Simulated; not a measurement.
# The cost of calculations on C8H14

C8H14 (SMILES CC1C=CCC(C)C1) has 22 atoms, and is taken here as neutral and with spin multiplicity 1. A run at the PBE0-D4/def2-TZVP level (332 basis functions) took 17 s, on 2 threads of an AMD EPYC 7R43 (Zen 3). Every run below took under a minute.

Neighbour distances: C–C 1.32 to 1.53 Å, C–H 1.08 to 1.10 Å. Single points, run with an electronic-structure code. Each one ran with 2 threads of an AMD EPYC 7R43 (Zen 3).

| Method | Basis | Energy (hartree) | HOMO–LUMO gap (eV) | Wall time | Notes |
| --- | --- | --- | --- | --- | --- |
| r²SCAN-D4 | def2-SVP (182 functions) | −312.85222 | 5.92 | 5.4 s | no search from other starts |
| HF | STO-3G (54 functions) | −307.41903 | – | 0.73 s |  |

No cost ratio is given, since the runs differ in settings.

Another geometry was used too. Neighbour distances: C–C 1.34 to 1.53 Å, C–H 1.10 to 1.11 Å. Single point, computed with an electronic-structure code. Settings: def2-TZVP (332 functions). PBE0-D4 took 17 s on 2 threads of an AMD EPYC 7R43 (Zen 3). Result: energy −313.01476 hartree.

The PBE0-D4/def2-TZVP run was launched with `dft run input.yaml --threads 2 --pin off --max-ram 5220MiB --events-out events.jsonl --progress --plain --runs-dir runs`.

Each time is the wall time of a single run on a shared host, where other jobs can slow it. The program was a development build of December 2026, and later builds may differ in speed. Unless noted, its times include a search for a lower state from other starts. The results hold for the settings shown, and need not be converged.
